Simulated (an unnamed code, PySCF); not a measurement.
# How long does PBE0 take for Si4H9O2F?

Si4H9O2F (SMILES F[Si]([SiH3])(O[SiH3])O[SiH3]) has 16 atoms, and is taken here as neutral and with spin multiplicity 1. An NMR calculation at the PBE0/pcSseg-1 level (192 basis functions) took 58 s in PySCF, on 1 thread of an Arm Neoverse N1.

Neighbour distances: Si–Si 2.32 Å, Si–F 1.62 Å, Si–O 1.64 to 1.67 Å, Si–H 1.49 Å. NMR calculation with field gradients, computed with PySCF 2.14.0 (with in-house routines). Settings: pcSseg-1 (192 functions); density fitting. PBE0 took 58 s on 1 thread of an Arm Neoverse N1. Result: mean H shielding 26.75 ppm, HOMO–LUMO gap 8.54 eV.

Neighbour distances at the start: Si–Si 2.22 Å, Si–F 1.59 Å, Si–O 1.68 Å, Si–H 1.46 Å. Geometry optimisation, computed with the unnamed code. Settings: 6-31G (97 functions); BHLYP on 2 threads of an Arm Neoverse V1. Result: energy −1413.45996 hartree, dipole 2.38 D.

The BHLYP/6-31G run was launched with `dft run input.yaml --threads 2 --pin off --max-ram 3072MiB --backend cpu --events-out ev --progress --plain --runs-dir out`.

Each time is the wall time of a single run on a shared host, where other jobs can slow it. Results belong to these settings; their convergence is not shown here.
